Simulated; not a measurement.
# C4H6BrFSi at 2 levels of theory: results, times and hardware

C4H6BrFSi has 13 atoms, and is taken here as neutral and with spin multiplicity 1. A run at the CCSD(T)/def2-SVP level (150 basis functions) needed 48 s, on 4 threads of an Arm Neoverse V1.

Neighbour distances include: Si–Br 2.25 Å, Si–C 1.87 to 2.31 Å, C–F 1.38 Å, C–C 1.35 to 1.52 Å. Single points, run with an electronic-structure code. Each run used 4 threads of an Arm Neoverse V1.

| Method | Basis | Energy (hartree) | Correlation energy (hartree) | Wall time | Notes |
| --- | --- | --- | --- | --- | --- |
| MP2 | def2-TZVPP (329 functions) | −3117.16247 | −1.28474 | 11 s | 19 frozen orbitals |
| CCSD(T) | def2-SVP (150 functions) | −3116.28140 | −1.12034 | 48 s | 19 frozen orbitals |

No ratio is drawn from the two times, since the runs differ in settings.

The CCSD(T)/def2-SVP run was launched with `dft run input.yaml --threads 4 --pin off --max-ram 7830MiB --events-out events.jsonl --progress --plain --runs-dir runs`.

Times are wall-clock times, each measured once on a shared host, where other jobs can slow it. The program was a development build of December 2026, and later builds may differ in speed. Unless noted, its times include a search for a lower state from other starts. Results belong to these settings; their convergence is not shown here.
